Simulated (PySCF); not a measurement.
# How long does PBE0 take for C2H9PSi2?

C2H9PSi2 (SMILES C1C[SiH2]P[SiH2]1) has 14 atoms, and is taken here as neutral and with spin multiplicity 1. An NMR calculation at the PBE0/pcSseg-1 level (151 basis functions) needed 14 s in PySCF, on 1 thread of an Arm Neoverse V1. Every run below took under a minute.

Neighbour distances include: Si–P 2.24 Å, Si–C 1.92 Å, C–C 1.53 Å, P–H 1.38 Å. NMR calculations, run with PySCF 2.14.0 (with in-house routines). Settings: density fitting.

| Method | Basis | Mean C shielding (ppm) | Mean H shielding (ppm) | HOMO–LUMO gap (eV) | Wall time | Hardware | Notes |
| --- | --- | --- | --- | --- | --- | --- | --- |
| KT2 | 3-21G (75 functions) | 193.7 | 30.49 | 5.41 | 4.7 s | 1 thread, Intel Xeon 6975P-C (Granite Rapids) | continuum solvent, dimethylsulfoxide; also field gradients |
| PBE0 | pcSseg-1 (151 functions) | 174.1 | 29.20 | 6.83 | 14 s | 1 thread, Arm Neoverse V1 |  |

No cost ratio is given, since the runs differ in hardware and settings.

Times are wall-clock times, each measured once on a host shared with other jobs, which makes it rough. Results belong to these settings; their convergence is not shown here.
